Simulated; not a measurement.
# In2H6O2: results and run times by method

In2H6O2 has 10 atoms, and is taken here as neutral and with spin multiplicity 1. A run at the r²SCAN-D4/def2-SVP level (110 basis functions) finished in 2.3 s, on 2 threads of an Arm Neoverse V2. Every run below took under ten seconds.

Neighbour distances: In–In 3.00 Å, In–O 2.03 to 2.58 Å, In–H 1.70 to 1.94 Å, O–H 0.96 to 0.97 Å. Single points, run with an electronic-structure code. Each run used 2 threads of an Arm Neoverse V2.

| Method | Basis | Energy (hartree) | HOMO–LUMO gap (eV) | Wall time | Notes |
| --- | --- | --- | --- | --- | --- |
| r²SCAN-D4 | def2-SVP (110 functions) | −534.25360 | 3.18 | 2.3 s | no search from other starts; core potential |
| HF | STO-3G (70 functions) | −11516.84983 | – | 0.86 s |  |

No cost ratio is given, since the runs differ in settings.

The r²SCAN-D4/def2-SVP run was launched with `dft run input.yaml --threads 2 --pin off --max-ram 5220MiB --events-out events.jsonl --progress --plain --runs-dir runs`.

Times are wall-clock times, each measured once on a shared host, where other jobs can slow it. The program was a development build of December 2026, and later builds may differ in speed. Unless noted, its times include a search for a lower state from other starts. Results belong to these settings; their convergence is not shown here.
